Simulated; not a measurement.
# How long does r²SCAN take for CH2ClSn?

CH2ClSn has 5 atoms, and is taken here as neutral and with spin multiplicity 2. A run at the r²SCAN-D4/def2-SVP level (68 basis functions) needed 11 s, on 1 thread of an Intel Xeon Platinum 8259CL (Cascade Lake). Every run below took under a minute.

Neighbour distances: Sn–C 1.97 Å, C–Cl 1.65 Å. No bond of normal length joins CClSn, H and H, which come within 0.80 Å. Single points, run with an electronic-structure code. Settings: unrestricted. Hardware for each run: 1 thread of an Intel Xeon Platinum 8259CL (Cascade Lake).
- r²SCAN-D4 (def2-SVP, 68 functions; no search from other starts; core potential): 11 s; energy −713.51139 hartree
- HF (STO-3G, 43 functions): 8.4 s; energy −6456.26394 hartree

No ratio is drawn from the two times, since the runs differ in settings. ⟨S²⟩ of the unrestricted determinant reaches 1.52, against 0.75 for a pure spin state.

The r²SCAN-D4/def2-SVP run was launched with `dft run input.yaml --threads 1 --pin off --max-ram 2610MiB --events-out events.jsonl --progress --plain --runs-dir runs`.

Times are wall-clock times, each measured once on a shared host, where other jobs can slow it. The times of the program are those of a development build of December 2026. Unless noted, its times include a search for a lower state from other starts. The results hold for the settings shown, and need not be converged.
